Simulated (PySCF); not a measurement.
# The cost of calculations on C4H5O

C4H5O (SMILES C=C(C)C#[O+]) has 10 atoms, and is taken here with a charge of +1 and with spin multiplicity 1. A run at the ωB97X-D3(BJ)/def2-TZVP level (185 basis functions) finished in 6.7 s in PySCF, on 1 thread of an Arm Neoverse V1. Every run below took under ten seconds.

Neighbour distances: C–O 1.12 Å, C–C 1.36 to 1.51 Å, C–H 1.09 to 1.10 Å. Single points, run with PySCF 2.14.0 (with in-house routines). Settings: density fitting. Hardware for each run: 1 thread of an Arm Neoverse V1.

| Method | Basis | Energy (hartree) | HOMO–LUMO gap (eV) | Wall time |
| --- | --- | --- | --- | --- |
| M06-2X | def2-SVP (95 functions) | −230.05053 | 8.09 | 5.1 s |
| ωB97X-D3(BJ) | def2-TZVP (185 functions) | −230.50623 | 10.50 | 6.7 s |

No cost ratio is given, since the runs differ in settings.

Each time is the wall time of a single run on a host shared with other jobs, which makes it rough. Results belong to these settings; their convergence is not shown here.
